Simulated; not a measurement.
# What PBE and PBE0 cost for C3Ge5

C3Ge5 has 8 atoms, and is taken here with a charge of −1 and with spin multiplicity 2. A run at the PBE0-D4/def2-SVP level (202 basis functions) finished in 22 s, on 4 threads of an Arm Neoverse V1. Every run below took under a minute.

Neighbour distances: Ge–Ge 2.51 to 2.67 Å, Ge–C 1.83 to 2.30 Å, C–C 1.36 to 1.40 Å. Single points, run with an electronic-structure code. Settings: def2-SVP (202 functions); unrestricted; no search from other starts. Hardware for each run: 4 threads of an Arm Neoverse V1.

| Method | Energy (hartree) | Wall time | Notes |
| --- | --- | --- | --- |
| PBE-D4 | −10496.28613 | 11 s | started from an earlier run |
| BHLYP-D4 | −10497.76291 | 23 s | started from an earlier run |
| PBE0-D4 | −10496.52250 | 22 s |  |

No ratio to PBE-D4 is drawn for BHLYP-D4 or PBE0-D4, because of different settings or a start from an earlier run. The highest filled level lies above zero in at least one run, where the extra charge is then held only by the finite basis.

The PBE0-D4 run was launched with `dft run in.yaml --threads 4 --pin off --events-out ev --progress --plain --max-ram 4787MiB`.

Each time is the wall time of a single run on a shared host, where other jobs can slow it. The program was a development build of December 2026, and later builds may differ in speed. The results hold for the settings shown, and need not be converged.
